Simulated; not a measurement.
# Timings for C2H3BN: PBE, CCSD(T) and more

C2H3BN (SMILES CN1B=[C-]1) has 7 atoms, and is taken here with a charge of −1 and with spin multiplicity 1. A run at the CCSD(T)/def2-TZVPPD level (199 basis functions) needed 47 s, on 2 threads of an Arm Neoverse V2. Every run below took under a minute.

Neighbour distances: C–N 1.30 to 1.44 Å, B–N 1.44 Å, B–C 1.64 Å, C–H 1.10 Å. Single points, computed with an electronic-structure code. Settings: def2-TZVPPD (199 functions). Hardware for each run: 2 threads of an Arm Neoverse V2.
- PBE-D4: 1.8 s; energy −157.33828 hartree
- r²SCAN-D4: 3.8 s; energy −157.44260 hartree
- B3LYP-D4: 2.6 s; energy −157.55844 hartree
- PBE0-D4: 2.6 s; energy −157.34709 hartree, HOMO–LUMO gap 3.23 eV
- ωB97M-V: 8.0 s; energy −157.48261 hartree
- CCSD(T) (4 frozen orbitals): 47 s; energy −157.19445 hartree, correlation energy −0.67445 hartree

At the same numerical settings on the same kind of machine, r²SCAN-D4 took about 2.1 times as long as PBE-D4, ωB97M-V about 4.5 times and CCSD(T) about 26 times. The highest filled level lies above zero in at least one run, where the extra charge is then held only by the finite basis.

The CCSD(T) run was launched with `dft run in.yaml --threads 2 --pin off --events-out ev --progress --plain --max-ram 4352MiB`.

Times are wall-clock times, each measured once on a host shared with other jobs, which makes it rough. The program was a development build of December 2026, and later builds may differ in speed. Unless noted, its times include a search for a lower state from other starts. Results belong to these settings; their convergence is not shown here.
